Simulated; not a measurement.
# What HF and r²SCAN cost for InSiH4OCl3

InSiH4OCl3 (SMILES O[SiH2][In-]([Cl])([Cl])[ClH+]) has 10 atoms, and is taken here as neutral and with spin multiplicity 1. A run at the r²SCAN-D4/def2-SVP level (132 basis functions) needed 2.9 s, on 2 threads of an Intel Xeon Platinum 8375C (Ice Lake).

Neighbour distances include: In–Cl 2.34 to 2.80 Å, In–Si 2.60 Å, Si–O 1.64 Å, Cl–H 1.28 Å. Single points, computed with an electronic-structure code. Each run used 2 threads of an Intel Xeon Platinum 8375C (Ice Lake).

| Method | Basis | Energy (hartree) | HOMO–LUMO gap (eV) | Wall time | Notes |
| --- | --- | --- | --- | --- | --- |
| r²SCAN-D4 | def2-SVP (132 functions) | −1937.35785 | 4.90 | 2.9 s | no search from other starts; core potential |
| HF | STO-3G (72 functions) | −7408.60390 | – | 1.4 s |  |

No cost ratio is given, since the runs differ in settings.

The r²SCAN-D4/def2-SVP run was launched with `dft run input.yaml --threads 2 --pin off --max-ram 6090MiB --events-out events.jsonl --progress --plain --runs-dir runs`.

Times are wall-clock times, each measured once on a host shared with other jobs, which makes it rough. The program was a development build of December 2026, and later builds may differ in speed. Unless noted, its times include a search for a lower state from other starts. The results hold for the settings shown, and need not be converged.
